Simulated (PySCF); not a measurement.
# What ωB97X and CAM-B3LYP cost for HoHO2

HoHO2 has 4 atoms, and is taken here as neutral and with spin multiplicity 1. A run at the CAM-B3LYP level (66 basis functions) took 2.8 s in PySCF, on 2 threads of an AMD EPYC 7B13 (Zen 3), building on an earlier run. Every run below took under ten seconds.

Neighbour distances: Ho–O 1.83 to 2.05 Å, O–H 0.96 Å. Single points with forces, computed with PySCF 2.14.0. Settings: Ho lcecp-1-SVP with ECP56, O def2-SVP, H def2-SVP (66 functions); density fitting; 10 f electrons in the core, outside the multiplicity; started from an earlier run. Each run used 2 threads of an AMD EPYC 7B13 (Zen 3).

| Method | Energy (hartree) | HOMO–LUMO gap (eV) | Dipole (D) | Wall time |
| --- | --- | --- | --- | --- |
| CAM-B3LYP | −188.57309 | 6.06 | 6.40 | 2.8 s |
| ωB97X | −188.61081 | 8.17 | 6.58 | 2.8 s |

No ratio is drawn from the two times, because of a start from an earlier run.

The CAM-B3LYP run was launched with `OMP_NUM_THREADS=2 python run.py`.

Times are wall-clock times, each measured once on a shared host, where other jobs can slow it. Results belong to these settings; their convergence is not shown here.
